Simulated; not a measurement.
# Timings for Sc2B: PBE and r²SCAN

The system is a crystal of composition Sc2B. A relaxation of cell and atoms at the r²SCAN level (3 atoms, 6×6×6 k mesh) finished in 51 s, on 1 thread of an Arm Neoverse V2. Every run below took under five minutes.

Starting cell: 3 atoms, space group R-3m, edges of 5.322 Å, angles of 36°, 15.55 Å³ per atom. Relaxation of cell and atoms, run with an electronic-structure code. Settings: plane waves to 500 eV with PAW; a 6×6×6 k mesh; no spin polarisation. r²SCAN took 51 s on 1 thread of an Arm Neoverse V2. Result: relaxed volume 19.08 Å³/atom, no gap.

Starting cell: 3 atoms, space group R-3m, edges of 5.505 Å, angles of 35.5°, 16.79 Å³ per atom. Relaxation of cell and atoms, computed with an electronic-structure code. Settings: plane waves to 420 eV with PAW; a 13×13×13 k mesh; no spin polarisation. PBE took 70 s on 1 thread of an Intel Xeon Platinum 8488C (Sapphire Rapids). Result: relaxed volume 20.33 Å³/atom, no gap.

The r²SCAN run was launched with `dft run input.yaml --threads 1 --pin off --max-ram 2560MiB --backend cpu --events-out ev --progress --plain --runs-dir out`.

Each time is the wall time of a single run on a shared host, where other jobs can slow it. The times of the program are those of a development build of December 2026. The results hold for the settings shown, and need not be converged.
